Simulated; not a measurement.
How long does CCSD(T) take for C6HMoNO5?

C6HMoNO5 has 14 atoms, and is taken here as neutral and with spin multiplicity 1. A run at the CCSD(T)/def2-SVP level (204 basis functions) took 16 s, on one NVIDIA H100 GPU and 2 threads of an AMD EPYC 7R13 (Zen 3), building on an earlier run.

Neighbour distances: Mo–C 2.04 to 2.10 Å, C–O 1.16 Å, C–N 1.19 Å, N–H 1.01 Å. Single points, computed with an electronic-structure code. Settings: no search from other starts.

Method      Basis                      Energy (hartree)  Correlation energy (hartree)  HOMO–LUMO gap (eV)  Dipole (D)  Wall time  Hardware                                            Notes
BLYP-D4     def2-TZVP (418 functions)  −728.66507        –                             3.36                –           6.5 s      1 × NVIDIA H100 + 2 threads, AMD EPYC 7R13 (Zen 3)  density fitting; core potential; started from an earlier run
PBE-D4      def2-TZVP (418 functions)  −728.08102        –                             3.42                4.55        9.0 s      1 × NVIDIA H100 + 2 threads, AMD EPYC 7R13 (Zen 3)  density fitting; core potential; started from an earlier run; also forces
r²SCAN-D4   def2-TZVP (418 functions)  −728.44269        –                             3.68                –           8.5 s      1 × NVIDIA H100 + 2 threads, AMD EPYC 7R13 (Zen 3)  density fitting; core potential; started from an earlier run
HF          STO-3G (88 functions)      −4583.82052       –                             9.53                –           2.0 s      2 threads, AMD EPYC 7R13 (Zen 3)
HSE06-D4    def2-TZVP (418 functions)  −727.95204        –                             4.40                –           7.5 s      1 × NVIDIA H100 + 2 threads, AMD EPYC 7R13 (Zen 3)  density fitting; core potential; started from an earlier run
PBE0-D4     def2-TZVP (418 functions)  −727.98206        –                             5.14                4.68        9.0 s      1 × NVIDIA H100 + 2 threads, AMD EPYC 7R13 (Zen 3)  density fitting; core potential; started from an earlier run; also forces
r²SCAN0-D4  def2-TZVP (418 functions)  −728.24763        –                             5.33                –           5.5 s      1 × NVIDIA H100 + 2 threads, AMD EPYC 7R13 (Zen 3)  density fitting; core potential; started from an earlier run
MP2         def2-TZVP (418 functions)  −727.19211        −2.75911                      –                   –           7.5 s      1 × NVIDIA H100 + 2 threads, AMD EPYC 7R13 (Zen 3)  12 frozen orbitals; core potential; started from an earlier run
RPA@PBE     def2-TZVP (418 functions)  −728.24720        −3.99593                      –                   –           13 s       1 × NVIDIA H100 + 2 threads, AMD EPYC 7R13 (Zen 3)  12 frozen orbitals; core potential; started from an earlier run
CCSD(T)     def2-SVP (204 functions)   −725.92158        −2.30398                      –                   –           16 s       1 × NVIDIA H100 + 2 threads, AMD EPYC 7R13 (Zen 3)  12 frozen orbitals; core potential; started from an earlier run

No ratio to PBE-D4/def2-TZVP is drawn for the higher levels, because of different settings or a start from an earlier run.

The CCSD(T)/def2-SVP run was launched with:
    dft run in.yaml --threads 2 --pin off --events-out ev --progress --plain --max-ram 32768MiB --backend cuda --devices 0, --max-vram 18GiB

Each time is the wall time of a single run on a host shared with other jobs, which makes it rough. Other jobs may have used the GPU too. The program was a development build of December 2026, and later builds may differ in speed. The results hold for the settings shown, and need not be converged.
